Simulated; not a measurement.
CH8ClSi3: results and run times by method

CH8ClSi3 (SMILES [SiH3]C[Si+]([SiH3])Cl) has 13 atoms, and is taken here with a charge of +1 and with spin multiplicity 1. A run at the r²SCAN-D4/def2-SVP level (126 basis functions) needed 1.3 s, on 2 threads of an Intel Xeon 6975P-C (Granite Rapids).

Neighbour distances include: Si–Cl 1.98 Å, Si–Si 2.37 Å, Si–C 1.87 to 1.97 Å, Si–H 1.46 Å. Single points, computed with an electronic-structure code. Each one ran with 2 threads of an Intel Xeon 6975P-C (Granite Rapids).

Method     Basis                     Energy (hartree)  HOMO–LUMO gap (eV)  Wall time  Notes
r²SCAN-D4  def2-SVP (126 functions)  −1370.76780       3.81                1.3 s      no search from other starts
HF         STO-3G (49 functions)     −1353.35029       –                   0.20 s

No ratio is drawn from the two times, since the runs differ in settings.

The r²SCAN-D4/def2-SVP run was launched with:
    dft run input.yaml --threads 2 --pin off --max-ram 4350MiB --events-out events.jsonl --progress --plain --runs-dir runs

Each time is the wall time of a single run on a host shared with other jobs, which makes it rough. The program was a development build of December 2026, and later builds may differ in speed. Unless noted, its times include a search for a lower state from other starts. The results hold for the settings shown, and need not be converged.
